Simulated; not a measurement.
# Co4BSi6: results and run times by method

The system is a supercell of composition Co4BSi6. A run at the r²SCAN level (11 atoms, 3×3×3 k mesh) needed 4.9 s, on 8 threads of an Intel Xeon Platinum 8488C (Sapphire Rapids).

Cell: 11 atoms, edges of 5.360 Å, angles of 90°, 14.00 Å³ per atom. Single points with forces, run with an electronic-structure code. Settings: no spin polarisation. Each one ran with 8 threads of an Intel Xeon Platinum 8488C (Sapphire Rapids).

| Method | Basis | k mesh | Gap (eV) | Largest force (eV/Å) | Wall time |
| --- | --- | --- | --- | --- | --- |
| PBE | PAW (an earlier set), 420 eV | 6×6×6 | none | 0.091 | 12 s |
| r²SCAN | PAW (an earlier set), 500 eV | 3×3×3 | none | 0.173 | 4.9 s |

No ratio is drawn from the two times, since the runs differ in settings.

The r²SCAN run was launched with `dft run input.yaml --threads 8 --pin off --max-ram 19783MiB --backend cpu --events-out ev --progress --plain --runs-dir out`.

Each time is the wall time of a single run on a shared host, where other jobs can slow it. The times of the program are those of a development build of December 2026. Results belong to these settings; their convergence is not shown here.
